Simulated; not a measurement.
# C4H8Br2MnN2 at 7 levels of theory: results, times and hardware

C4H8Br2MnN2 has 17 atoms, and is taken here as neutral and with spin multiplicity 6, which need not be its ground state. A run at the MP2/def2-SVP level (219 basis functions) finished in 22 s, on 4 threads of an Arm Neoverse V2, building on an earlier run. Every run below took under five minutes.

Neighbour distances include: Mn–Br 2.37 Å, Mn–N 2.13 Å, C–N 1.31 to 1.45 Å, C–C 1.45 Å. Single points, run with an electronic-structure code. Settings: unrestricted; no search from other starts. Each one ran with 4 threads of an Arm Neoverse V2.

| Method | Basis | Energy (hartree) | Correlation energy (hartree) | Dipole (D) | Wall time | Notes |
| --- | --- | --- | --- | --- | --- | --- |
| PBE-D4 | def2-TZVP (375 functions) | −6564.98540 | – | – | 19 s | started from an earlier run |
| r²SCAN-D4 | def2-TZVP (375 functions) | −6566.12479 | – | 9.01 | 47 s | started from an earlier run; also forces |
| HF | STO-3G (92 functions) | −6488.98389 | – | – | 4.8 s | started from an earlier run |
| HSE06-D3(BJ) | def2-SVP (219 functions) | −6564.12451 | – | 10.00 | 16 s | also forces |
| PBE0-D4 | def2-TZVP (375 functions) | −6565.20033 | – | – | 81 s | started from an earlier run |
| PBE-QIDH | def2-TZVP (375 functions) | −6564.36154 | – | – | 2.1 min | 29 frozen orbitals; started from an earlier run |
| MP2 | def2-SVP (219 functions) | −6560.42071 | −1.53073 | – | 22 s | 29 frozen orbitals; started from an earlier run |

No ratio to PBE-D4/def2-TZVP is drawn for the higher levels, because of different settings or a start from an earlier run. ⟨S²⟩ of the unrestricted determinant reaches 9.39, against 8.75 for a pure spin state.

The MP2/def2-SVP run was launched with `dft run in.yaml --threads 4 --pin off --events-out ev --progress --plain --max-ram 9574MiB`.

Each time is the wall time of a single run on a host shared with other jobs, which makes it rough. The times of the program are those of a development build of December 2026. Results belong to these settings; their convergence is not shown here.
